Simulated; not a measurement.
# C2H6AlN at 8 levels of theory: results, times and hardware

C2H6AlN has 10 atoms, and is taken here with a charge of +1 and with spin multiplicity 2. A run at the CCSD(T)/def2-TZVPP level (219 basis functions) needed 20 s, on one NVIDIA H100 GPU and 2 threads of an AMD EPYC 7R13 (Zen 3). Every run below took under five minutes.

Neighbour distances include: Al–N 2.02 Å, C–N 1.14 Å, C–C 1.44 Å, Al–H 1.60 Å. Single points, run with an electronic-structure code. Settings: unrestricted.

| Method | Basis | Energy (hartree) | Correlation energy (hartree) | Wall time | Hardware | Notes |
| --- | --- | --- | --- | --- | --- | --- |
| PBE-D4 | def2-TZVPP (219 functions) | −376.39044 | – | 13 s | 2 threads, AMD EPYC 7R13 (Zen 3) |  |
| r²SCAN-D4 | def2-TZVPP (219 functions) | −376.59194 | – | 25 s | 2 threads, AMD EPYC 7R13 (Zen 3) |  |
| B3LYP-D4 | def2-TZVPP (219 functions) | −376.73711 | – | 20 s | 2 threads, AMD EPYC 7R13 (Zen 3) |  |
| PBE0-D4 | def2-TZVPP (219 functions) | −376.41594 | – | 31 s | 2 threads, AMD EPYC 7R13 (Zen 3) |  |
| ωB97M-V | def2-TZVPP (219 functions) | −376.60438 | – | 59 s | 2 threads, AMD EPYC 7R13 (Zen 3) |  |
| B2PLYP | def2-TZVPP (219 functions) | −376.45996 | – | 35 s | 2 threads, AMD EPYC 7R13 (Zen 3) | 8 frozen orbitals |
| MP2 | def2-QZVPP (421 functions) | −375.95499 | −0.62043 | 27 s | 1 × NVIDIA H100 + 2 threads, AMD EPYC 7R13 (Zen 3) | 8 frozen orbitals |
| CCSD(T) | def2-TZVPP (219 functions) | −375.96700 | −0.64607 | 20 s | 1 × NVIDIA H100 + 2 threads, AMD EPYC 7R13 (Zen 3) | 8 frozen orbitals |

No ratio to PBE-D4/def2-TZVPP is drawn for the higher levels, because of different hardware or settings or searches for a lower state.

The CCSD(T)/def2-TZVPP run was launched with `dft run in.yaml --threads 2 --pin off --events-out ev --progress --plain --max-ram 22528MiB --backend cuda --devices 0, --max-vram 18GiB`.

Times are wall-clock times, each measured once on a shared host, where other jobs can slow it. Other jobs may have used the GPU too. The times of the program are those of a development build of December 2026. Unless noted, its times include a search for a lower state from other starts. The results hold for the settings shown, and need not be converged.
